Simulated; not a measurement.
# Be32S31Cl at 2 levels of theory: results, times and hardware

The system is a supercell of composition Be32S31Cl with a charge of −1 per cell. A run at the HSE06 level (64 atoms, 1×1×1 shifted k mesh) finished in 8.4 s, on one NVIDIA GB200 GPU and 8 threads of an Arm Neoverse V2. Every run below took under ten seconds.

Cell: 64 atoms, edges of 9.676 Å, angles of 90°, 14.15 Å³ per atom. Single point with forces, populations and analysis of states, run with an electronic-structure code. Settings: plane waves to 420 eV with PAW; a 1×1×1 shifted k mesh; no spin polarisation; symmetry off. HSE06 took 8.4 s on one NVIDIA GB200 GPU and 8 threads of an Arm Neoverse V2. Result: largest force 0.087 eV/Å.

At one k point in this cell, the results of HSE06 may be off.

Starting cell: 64 atoms, edges of 9.676 Å, angles of 90°, 14.15 Å³ per atom. Its atoms' positions may differ from those above. Relaxation of the atoms, run with an electronic-structure code. Further output: populations. Settings: plane waves to 420 eV with PAW; a 1×1×1 shifted k mesh; no spin polarisation; symmetry off. PBEsol took 3.1 s on one NVIDIA GB200 GPU and 8 threads of an Arm Neoverse V2. Result: gap 0.46 eV.

The HSE06 run was launched with `dft run in.yaml --threads 8 --pin off --max-ram 118750MiB --runs-dir r --events-out ev --progress --plain --backend cuda --devices 0, --max-vram 170GiB`.

Each time is the wall time of a single run on a host shared with other jobs, which makes it rough. Other jobs may have used the GPU too. The program was a development build of December 2026, and later builds may differ in speed. Gaps lie between the cell's highest filled and lowest empty level on the k mesh. Results belong to these settings; their convergence is not shown here.
